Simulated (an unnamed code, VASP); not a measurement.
# The cost of calculations on Si24O49

The system is a supercell of composition Si24O49 with a charge of +1 per cell. A run at the HSE06 level (73 atoms, 1×1×1 shifted k mesh) needed 40 s in the unnamed code, on one NVIDIA GB300 GPU and 8 threads of an Arm Neoverse V2.

Cell: 73 atoms, edges of 9.902, 9.902 and 10.886 Å, angles of 90°, 90° and 120°, 12.66 Å³ per atom. Single point with forces, populations and analysis of states, computed with the unnamed code. Settings: plane waves to 420 eV with PAW; a 1×1×1 shifted k mesh; spin-polarised; symmetry off; total moment held. HSE06 took 40 s on one NVIDIA GB300 GPU and 8 threads of an Arm Neoverse V2. Result: gap 3.10 eV, largest force 1.102 eV/Å, net moment 1.00 μB.

The forces show that the atoms are well away from equilibrium.

The cell is the same as above. Single point with forces, stress, populations and fields on a grid, run with VASP 6.6.1. Settings: plane waves to 520 eV with PAW (O, Si); a 1×1×1 shifted k mesh; spin-polarised; symmetry off; total moment held; PBEsol with 4 MPI ranks on a virtual AMD Turin. Result: largest force 0.393 eV/Å, net moment 1.00 μB.

A busy host probably lengthened the run of PBEsol.

The HSE06 run was launched with `dft run in.yaml --threads 8 --pin off --max-ram 118750MiB --runs-dir r --events-out ev --progress --plain --backend cuda --devices 0,`.

Times are wall-clock times, each measured once on a host shared with other jobs, which makes it rough. Other jobs may have used the GPU too. The unnamed code was a development build of December 2026, and later builds may differ in speed. With spin, its times can include a search for a lower state. Gaps lie between the cell's highest filled and lowest empty level on the k mesh. The 1×1×1 mesh is coarse, and a denser one would cost more. Results belong to these settings; their convergence is not shown here.
